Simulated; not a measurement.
# What PBE and r²SCAN cost for BaSr2S3

The system is a crystal of composition BaSr2S3. A run at the r²SCAN level (6 atoms, 6×6×6 k mesh) took 47 s, on 1 thread of an Arm Neoverse V1. Every run below took under five minutes.

Cell: 6 atoms, space group R3m, edges of 9.936 Å, angles of 30°, 36.23 Å³ per atom. Single points with forces and stress, computed with an electronic-structure code. Settings: a 6×6×6 k mesh; no spin polarisation. Each run used 1 thread of an Arm Neoverse V1.
- PBE (plane waves to 420 eV with PAW; also bands on a path, DOS, Bader charges, populations and fields on a grid): 3.1 min; gap 2.64 eV, pressure 0.0 GPa, largest force 0.008 eV/Å
- r²SCAN (plane waves to 500 eV with PAW): 47 s; gap 3.05 eV, pressure −0.1 GPa, largest force 0.036 eV/Å

No cost ratio is given, since the runs differ in settings.

The r²SCAN run was launched with `dft run input.yaml --threads 1 --pin off --max-ram 2560MiB --backend cpu --events-out ev --progress --plain --runs-dir out`.

Each time is the wall time of a single run on a host shared with other jobs, which makes it rough. The times of the program are those of a development build of December 2026. Gaps are read on the k mesh, which can miss the band edges. Results belong to these settings; their convergence is not shown here.
